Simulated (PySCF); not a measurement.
What PBE and B3LYP cost for C4H8ClGe

C4H8ClGe has 14 atoms, and is taken here with a charge of +1 and with spin multiplicity 1. A run at the B3LYP-D3(BJ)/def2-TZVP level (257 basis functions) finished in 64 s in PySCF, on 1 thread of an Intel Xeon at 2.5 GHz.

Neighbour distances include: Ge–Cl 2.10 Å, Ge–C 1.95 to 2.23 Å, C–C 1.36 to 1.51 Å, Ge–H 1.52 Å. Single points, computed with PySCF 2.14.0 (with in-house routines). Settings: density fitting. Each run used 1 thread of an Intel Xeon at 2.5 GHz.

Method        Basis                      Energy (hartree)  HOMO–LUMO gap (eV)  Wall time
PBE-D3(BJ)    cc-pVDZ (141 functions)    −2693.44349       3.98                58 s
B3LYP-D3(BJ)  def2-TZVP (257 functions)  −2694.33493       5.43                64 s

No ratio is drawn from the two times, since the runs differ in settings.

Each time is the wall time of a single run on a shared host, where other jobs can slow it. The results hold for the settings shown, and need not be converged.
